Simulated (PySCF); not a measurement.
# The cost of calculations on C4H6OSe

C4H6OSe (SMILES C#CC[Se](C)=O) has 12 atoms, and is taken here as neutral and with spin multiplicity 1. An NMR calculation at the PBE0/pcSseg-1 level (156 basis functions) finished in 11 s in PySCF, on 1 thread of an AMD EPYC 9R45 (Zen 5). Every run below took under a minute.

Neighbour distances: Se–O 1.60 Å, C–Se 1.97 to 2.02 Å, C–C 1.20 to 1.43 Å, C–H 1.05 to 1.09 Å. NMR calculations, run with PySCF 2.14.0 (with in-house routines). Settings: density fitting. Each one ran with 1 thread of an AMD EPYC 9R45 (Zen 5).

| Method | Basis | Mean C shielding (ppm) | Mean H shielding (ppm) | HOMO–LUMO gap (eV) | Wall time | Notes |
| --- | --- | --- | --- | --- | --- | --- |
| B97-D | pcSseg-0 (82 functions) | 128.4 | 30.84 | 3.98 | 6.9 s |  |
| PBE0 | pcSseg-1 (156 functions) | 126.2 | 29.17 | 6.34 | 11 s | also field gradients |
| ωB97X-D | pcSseg-1 (156 functions) | 126.5 | 29.33 | 9.91 | 20 s | also field gradients |

No ratio to B97-D/pcSseg-0 is drawn for PBE0/pcSseg-1 or ωB97X-D/pcSseg-1, since the runs differ in settings.

Times are wall-clock times, each measured once on a host shared with other jobs, which makes it rough. Results belong to these settings; their convergence is not shown here.
